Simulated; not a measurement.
The cost of calculations on C4H5ClF2

C4H5ClF2 (SMILES CC(F)=CC(F)Cl) has 12 atoms, and is taken here as neutral and with spin multiplicity 1. A run at the CCSD(T)/def2-SVP level (127 basis functions) finished in 26 s, on 2 threads of an Intel Xeon at 2.7 GHz. Every run below took under a minute.

Neighbour distances: C–Cl 1.83 Å, C–F 1.34 to 1.37 Å, C–C 1.34 to 1.49 Å, C–H 1.09 to 1.10 Å. Single points, run with an electronic-structure code. Each run used 2 threads of an Intel Xeon at 2.7 GHz.

Method   Basis                       Energy (hartree)  Correlation energy (hartree)  Wall time  Notes
MP2      def2-TZVPP (298 functions)  −814.22877        −1.34105                      13 s       11 frozen orbitals
CCSD(T)  def2-SVP (127 functions)    −813.43001        −1.12364                      26 s       11 frozen orbitals

No cost ratio is given, since the runs differ in settings.

Another geometry was used too. Neighbour distances: C–Cl 1.81 Å, C–F 1.35 to 1.36 Å, C–C 1.33 to 1.48 Å, C–H 1.08 to 1.10 Å. Single point, run with an electronic-structure code. Settings: def2-SVP (127 functions); no search from other starts. r²SCAN-D4 took 2.0 s on 2 threads of an Intel Xeon at 2.7 GHz. Result: energy −814.67379 hartree.

The CCSD(T)/def2-SVP run was launched with:
    dft run input.yaml --threads 2 --pin off --max-ram 4350MiB --events-out events.jsonl --progress --plain --runs-dir runs

Each time is the wall time of a single run on a shared host, where other jobs can slow it. The times of the program are those of a development build of December 2026. Unless noted, its times include a search for a lower state from other starts. The results hold for the settings shown, and need not be converged.
